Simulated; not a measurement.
# GaSiH4OF3 at 2 levels of theory: results, times and hardware

GaSiH4OF3 (SMILES [OH2+][Ga-]([F])([F])[SiH2]F) has 10 atoms, and is taken here as neutral and with spin multiplicity 1. A run at the r²SCAN-D4/def2-SVP level (126 basis functions) took 3.3 s, on 2 threads of an Arm Neoverse V2. Every run below took under ten seconds.

Neighbour distances include: Ga–Si 2.37 Å, Ga–F 1.82 Å, Ga–O 2.28 Å, Si–F 1.61 Å. Single points, computed with an electronic-structure code. Each one ran with 2 threads of an Arm Neoverse V2.

| Method | Basis | Energy (hartree) | HOMO–LUMO gap (eV) | Wall time | Notes |
| --- | --- | --- | --- | --- | --- |
| r²SCAN-D4 | def2-SVP (126 functions) | −2590.84218 | 5.41 | 3.3 s | no search from other starts |
| HF | STO-3G (51 functions) | −2556.78366 | – | 0.40 s |  |

No ratio is drawn from the two times, since the runs differ in settings.

The r²SCAN-D4/def2-SVP run was launched with `dft run input.yaml --threads 2 --pin off --max-ram 6090MiB --events-out events.jsonl --progress --plain --runs-dir runs`.

Each time is the wall time of a single run on a shared host, where other jobs can slow it. The program was a development build of December 2026, and later builds may differ in speed. Unless noted, its times include a search for a lower state from other starts. Results belong to these settings; their convergence is not shown here.
